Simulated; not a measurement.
# What r²SCAN and CCSD(T) cost for C5H6OS

C5H6OS (SMILES CC=C(O)C=C=S) has 13 atoms, and is taken here as neutral and with spin multiplicity 1. A run at the CCSD(T)/def2-SVP level (132 basis functions) needed 40 s, on 2 threads of an Arm Neoverse V2. Every run below took under a minute.

Neighbour distances include: C–S 1.56 Å, C–O 1.36 Å, C–C 1.32 to 1.50 Å, O–H 0.97 Å. Single points, computed with an electronic-structure code. Each one ran with 2 threads of an Arm Neoverse V2.

| Method | Basis | Energy (hartree) | Correlation energy (hartree) | Wall time | Notes |
| --- | --- | --- | --- | --- | --- |
| MP2 | def2-TZVPP (312 functions) | −666.48032 | −1.20908 | 18 s | 11 frozen orbitals |
| CCSD(T) | def2-SVP (132 functions) | −665.89581 | −1.06865 | 40 s | 11 frozen orbitals |

No ratio is drawn from the two times, since the runs differ in settings.

Another geometry was used too. Neighbour distances include: C–S 1.56 Å, C–O 1.37 Å, C–C 1.30 to 1.50 Å, O–H 0.96 Å. Single point, computed with an electronic-structure code. Settings: def2-SVP (132 functions); no search from other starts. r²SCAN-D4 took 3.3 s on 2 threads of an Arm Neoverse V2. Result: energy −666.99118 hartree, HOMO–LUMO gap 1.83 eV.

The CCSD(T)/def2-SVP run was launched with `dft run input.yaml --threads 2 --pin off --max-ram 5220MiB --events-out events.jsonl --progress --plain --runs-dir runs`.

Each time is the wall time of a single run on a shared host, where other jobs can slow it. The times of the program are those of a development build of December 2026. Unless noted, its times include a search for a lower state from other starts. The results hold for the settings shown, and need not be converged.
